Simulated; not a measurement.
# CH2FLiS2: results and run times by method

CH2FLiS2 has 7 atoms, and is taken here as neutral and with spin multiplicity 1. A run at the r²SCAN-D4/def2-SVP level (83 basis functions) finished in 1.6 s, on 2 threads of an Arm Neoverse V1. Every run below took under ten seconds.

Neighbour distances include: C–S 1.62 to 1.72 Å, Li–S 2.45 to 2.73 Å, Li–F 1.52 Å, Li–C 2.53 Å. Single points, run with an electronic-structure code. Each one ran with 2 threads of an Arm Neoverse V1.
- r²SCAN-D4 (def2-SVP, 83 functions; no search from other starts): 1.6 s; energy −942.61036 hartree
- HF (STO-3G, 35 functions): 0.20 s; energy −930.30409 hartree

No cost ratio is given, since the runs differ in settings.

The r²SCAN-D4/def2-SVP run was launched with `dft run input.yaml --threads 2 --pin off --max-ram 4350MiB --events-out events.jsonl --progress --plain --runs-dir runs`.

Each time is the wall time of a single run on a shared host, where other jobs can slow it. The times of the program are those of a development build of December 2026. Unless noted, its times include a search for a lower state from other starts. The results hold for the settings shown, and need not be converged.
